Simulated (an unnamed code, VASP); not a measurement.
The cost of calculations on Si12O22

The system is a slab of composition Si12O22. A relaxation of the atoms at the r²SCAN level (34 atoms, 6×4×1 k mesh) took 28 min in the unnamed code, on 4 threads of an Arm Neoverse V2.

Starting cell: 34 atoms, edges of 4.925, 7.321 and 25.965 Å, angles of 90°, 90° and 109.7°. Relaxation of the atoms, computed with the unnamed code. Settings: plane waves to 500 eV with PAW; a 6×4×1 k mesh; no spin polarisation. r²SCAN took 28 min on 4 threads of an Arm Neoverse V2. Result: gap 3.70 eV.

Another structure of this composition: 34 atoms, edges of 4.947, 7.354 and 26.021 Å, angles of 90°, 90° and 109.7°. Single point with forces and stress, computed with VASP 6.6.1. Settings: plane waves to 520 eV with PAW (O, Si); a 6×4×1 k mesh; no spin polarisation; PBEsol. Result: gap 3.17 eV, largest force 0.165 eV/Å.

The r²SCAN run was launched with:
    dft run input.yaml --threads 4 --pin off --max-ram 10240MiB --backend cpu --events-out ev --progress --plain --runs-dir out

Each time is the wall time of a single run on a host shared with other jobs, which makes it rough. The times of the unnamed code are those of a development build of December 2026. Gaps lie between the cell's highest filled and lowest empty level on the k mesh. The results hold for the settings shown, and need not be converged.
